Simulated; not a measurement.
# CoSn3: results and run times by method

The system is a crystal of composition CoSn3. A relaxation of cell and atoms at the r²SCAN level (16 atoms, 6×6×6 k mesh) took 3.2 min, on 4 threads of an Intel Xeon 6975P-C (Granite Rapids).

Starting cell: 16 atoms, space group Cmce, edges of 9.041, 9.041 and 6.246 Å, angles of 90°, 90° and 40.4°, 20.67 Å³ per atom. Relaxations of cell and atoms, computed with an electronic-structure code. Settings: a 6×6×6 k mesh; no spin polarisation.
- PBE-D3(BJ) (plane waves to 420 eV with PAW): 4.5 min on 4 threads of an Arm Neoverse V2; relaxed volume 20.35 Å³/atom, no gap
- PBEsol (plane waves to 420 eV with PAW): 3.1 min on 4 threads of an Intel Xeon 6975P-C (Granite Rapids); relaxed volume 20.16 Å³/atom, no gap
- r²SCAN (plane waves to 500 eV with PAW): 3.2 min on 4 threads of an Intel Xeon 6975P-C (Granite Rapids); relaxed volume 20.60 Å³/atom, no gap

No ratio to PBE-D3(BJ) is drawn for r²SCAN, since the runs differ in hardware and settings.

The r²SCAN run was launched with `dft run input.yaml --threads 4 --pin off --max-ram 10240MiB --backend cpu --events-out ev --progress --plain --runs-dir out`.

Times are wall-clock times, each measured once on a shared host, where other jobs can slow it. The times of the program are those of a development build of December 2026. Results belong to these settings; their convergence is not shown here.
